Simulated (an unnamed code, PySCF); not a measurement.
# C5H8 at 15 levels of theory: results, times and hardware

C5H8 has 13 atoms, and is taken here as neutral and with spin multiplicity 1. A run at the CCSD(T)/cc-pVQZ level (515 basis functions) took 13 s in the unnamed code, on one NVIDIA H100 GPU and 5 threads of an AMD EPYC 7R13 (Zen 3).

Neighbour distances: C–C 1.48 to 1.52 Å, C–H 1.09 Å. Single points, run with the unnamed code.

| Method | Basis | Energy (hartree) | Correlation energy (hartree) | HOMO–LUMO gap (eV) | Wall time | Hardware | Notes |
| --- | --- | --- | --- | --- | --- | --- | --- |
| LDA | cc-pVQZ (515 functions) | −193.51562 | – | – | 2.4 s | 1 × NVIDIA H100 + 5 threads, AMD EPYC 7R13 (Zen 3) |  |
| PBE | cc-pVQZ (515 functions) | −195.08446 | – | 7.06 | 2.4 s | 1 × NVIDIA H100 + 5 threads, AMD EPYC 7R13 (Zen 3) |  |
| r²SCAN | cc-pVQZ (515 functions) | −195.23046 | – | – | 2.6 s | 1 × NVIDIA H100 + 5 threads, AMD EPYC 7R13 (Zen 3) |  |
| HF | cc-pVTZ (262 functions) | −193.98297 | – | – | 9.5 s | 1 thread, AMD EPYC 7R13 (Zen 3) | unrestricted |
| B3LYP | cc-pVQZ (515 functions) | −195.35880 | – | – | 2.1 s | 1 × NVIDIA H100 + 5 threads, AMD EPYC 7R13 (Zen 3) |  |
| PBE0 | cc-pVQZ (515 functions) | −195.11506 | – | 9.00 | 2.4 s | 1 × NVIDIA H100 + 5 threads, AMD EPYC 7R13 (Zen 3) |  |
| ωB97M-V | cc-pVQZ (515 functions) | −195.24952 | – | 12.38 | 2.8 s | 1 × NVIDIA H100 + 5 threads, AMD EPYC 7R13 (Zen 3) |  |
| B2PLYP | cc-pVQZ (515 functions) | −195.17734 | – | – | 5.0 s | 1 × NVIDIA H100 + 5 threads, AMD EPYC 7R13 (Zen 3) | 5 frozen orbitals |
| RPA@PBE | cc-pVQZ (515 functions) | −195.42500 | −1.47421 | – | 3.5 s | 1 × NVIDIA H100 + 5 threads, AMD EPYC 7R13 (Zen 3) | 5 frozen orbitals |
| SC-NEVPT2(8,8) | cc-pVDZ (110 functions) | −194.60215 | – | – | 13 s | 1 × NVIDIA H100 + 5 threads, AMD EPYC 7R13 (Zen 3) | frozen core |
| CCSD(T) | cc-pVQZ (515 functions) | −194.95604 | −0.96101 | – | 13 s | 1 × NVIDIA H100 + 5 threads, AMD EPYC 7R13 (Zen 3) | 5 frozen orbitals |
| CCSDT(Q) | cc-pVDZ (110 functions) | −194.70034 | −0.76962 | – | 58 s | 1 × NVIDIA H100 + 5 threads, AMD EPYC 7R13 (Zen 3) | 5 frozen orbitals |
| CCSDTQ | STO-3G (33 functions) | −191.94263 | −0.33840 | – | 16 s | 1 × NVIDIA H100 + 5 threads, AMD EPYC 7R13 (Zen 3) | 5 frozen orbitals |

No ratio to PBE/cc-pVQZ is drawn for the higher levels, because of different settings or a GPU on a shared host.

Another geometry was used too. Neighbour distances: C–C 1.47 to 1.52 Å, C–H 1.08 Å. Single points, run with the unnamed code.

| Method | Basis | Energy (hartree) | Correlation energy (hartree) | HOMO–LUMO gap (eV) | Wall time | Hardware | Notes |
| --- | --- | --- | --- | --- | --- | --- | --- |
| BLYP-D4 | def2-TZVPP (267 functions) | −195.25140 | – | 7.41 | 2.1 s | 4 threads, Intel Xeon Platinum 8375C (Ice Lake) |  |
| MP2 | cc-pV(Q+d)Z (515 functions) | −194.88527 | −0.88985 | – | 3.7 s | 1 × NVIDIA H100 + 2 threads, AMD EPYC 7R13 (Zen 3) | 5 frozen orbitals |
| MP2 | def2-QZVPP (525 functions) | −194.88587 | −0.88861 | – | 26 s | 4 threads, Intel Xeon Platinum 8375C (Ice Lake) | 5 frozen orbitals |

No ratio to BLYP-D4/def2-TZVPP is drawn for MP2/cc-pV(Q+d)Z or MP2/def2-QZVPP, since the runs differ in hardware or settings.

Another geometry was used too. Neighbour distances: C–C 1.48 to 1.51 Å, C–H 1.08 Å. Single points, computed with PySCF 2.14.0. Settings: cc-pVDZ (110 functions). Hardware for each run: 1 thread of an Intel Xeon at 2.7 GHz.

| Method | Energy (hartree) | Correlation energy (hartree) | HOMO–LUMO gap (eV) | Notes |
| --- | --- | --- | --- | --- |
| PBE | −195.00611 | – | 8.00 |  |
| r²SCAN | −195.15759 | – | 8.77 |  |
| PBE0 | −195.04545 | – | 10.20 |  |
| B2PLYP | −195.04286 | – | – | 5 frozen orbitals |
| CCSD(T) | −194.69662 | −0.76604 | – | 5 frozen orbitals |

The CCSD(T)/cc-pVQZ run was launched with `dft run in.yaml --threads 5 --pin off --events-out ev --progress --plain --max-ram 130560MiB --backend cuda --devices 0, --max-vram 75GiB`.

Times are wall-clock times, each measured once on a shared host, where other jobs can slow it. Other jobs may have used the GPU too. The unnamed code was a development build of December 2026, and later builds may differ in speed. Unless noted, its times include a search for a lower state from other starts. Results belong to these settings; their convergence is not shown here.
